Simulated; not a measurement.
# Timings for Zn7Se6: PBE, PBE0 and more

Zn7Se6 has 13 atoms, and is taken here with a charge of +1 and with spin multiplicity 2. A run at the PBE0-D4/def2-TZVP level (624 basis functions) took 13 s, on one NVIDIA H100 GPU and 2 threads of an AMD EPYC 7R13 (Zen 3), building on an earlier run. Every run below took under a minute.

Neighbour distances: Se–Se 2.41 Å, Zn–Se 2.40 to 3.00 Å, Zn–Zn 2.36 to 3.02 Å. Single points, run with an electronic-structure code. Settings: def2-TZVP (624 functions); unrestricted; no search from other starts; density fitting; started from an earlier run. Hardware for each run: one NVIDIA H100 GPU and 2 threads of an AMD EPYC 7R13 (Zen 3).
- PBE-D4 (also forces): 13 s; energy −26861.39569 hartree
- r²SCAN-D4: 12 s; energy −26865.23030 hartree
- PBE0-D4: 13 s; energy −26861.97120 hartree
- r²SCANh-D4: 15 s; energy −26865.10148 hartree

No ratio to PBE-D4 is drawn for r²SCAN-D4, PBE0-D4 or r²SCANh-D4, since the runs differ in settings.

The PBE0-D4 run was launched with `dft run in.yaml --threads 2 --pin off --events-out ev --progress --plain --max-ram 32768MiB --backend cuda --devices 0, --max-vram 18GiB`.

Times are wall-clock times, each measured once on a shared host, where other jobs can slow it. Other jobs may have used the GPU too. The program was a development build of December 2026, and later builds may differ in speed. Results belong to these settings; their convergence is not shown here.
